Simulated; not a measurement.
# How long does CCSD(T) take for C5H5ClFN?

C5H5ClFN (SMILES Cn1ccc(F)c1Cl) has 13 atoms, and is taken here as neutral and with spin multiplicity 1. A run at the CCSD(T)/def2-SVP level (141 basis functions) needed 35 s, on 4 threads of an Arm Neoverse V1.

Neighbour distances include: C–Cl 1.71 Å, C–F 1.33 Å, C–N 1.37 to 1.45 Å, C–C 1.38 to 1.41 Å. Single points, run with an electronic-structure code. Each one ran with 4 threads of an Arm Neoverse V1.

| Method | Basis | Energy (hartree) | Correlation energy (hartree) | Wall time | Notes |
| --- | --- | --- | --- | --- | --- |
| MP2 | def2-TZVPP (329 functions) | −807.18576 | −1.44392 | 11 s | 12 frozen orbitals |
| CCSD(T) | def2-SVP (141 functions) | −806.41918 | −1.23192 | 35 s | 12 frozen orbitals |

No ratio is drawn from the two times, since the runs differ in settings.

Another geometry was used too. Neighbour distances include: C–Cl 1.71 Å, C–F 1.34 Å, C–N 1.36 to 1.44 Å, C–C 1.37 to 1.40 Å. Single point, run with an electronic-structure code. Settings: def2-SVP (141 functions); no search from other starts. r²SCAN-D4 took 2.4 s on 4 threads of an Arm Neoverse V1. Result: energy −807.69244 hartree.

The CCSD(T)/def2-SVP run was launched with `dft run input.yaml --threads 4 --pin off --max-ram 7830MiB --events-out events.jsonl --progress --plain --runs-dir runs`.

Times are wall-clock times, each measured once on a host shared with other jobs, which makes it rough. The times of the program are those of a development build of December 2026. Unless noted, its times include a search for a lower state from other starts. Results belong to these settings; their convergence is not shown here.
